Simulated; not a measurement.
# The cost of calculations on CH5AlF2Si

CH5AlF2Si (SMILES C[SiH+][AlH-]([F])[F]) has 10 atoms, and is taken here as neutral and with spin multiplicity 1. A run at the r²SCAN-D4/def2-SVP level (103 basis functions) took 2.1 s, on 2 threads of an Arm Neoverse V1. Every run below took under ten seconds.

Neighbour distances include: Al–Si 2.52 Å, Al–F 1.67 Å, Si–C 1.91 Å, Si–H 1.49 Å. Single points, run with an electronic-structure code. Each run used 2 threads of an Arm Neoverse V1.
- r²SCAN-D4 (def2-SVP, 103 functions; no search from other starts): 2.1 s; energy −772.29294 hartree
- HF (STO-3G, 38 functions): 0.16 s; energy −761.03340 hartree

No ratio is drawn from the two times, since the runs differ in settings.

The r²SCAN-D4/def2-SVP run was launched with `dft run input.yaml --threads 2 --pin off --max-ram 4350MiB --events-out events.jsonl --progress --plain --runs-dir runs`.

Times are wall-clock times, each measured once on a shared host, where other jobs can slow it. The program was a development build of December 2026, and later builds may differ in speed. Unless noted, its times include a search for a lower state from other starts. Results belong to these settings; their convergence is not shown here.
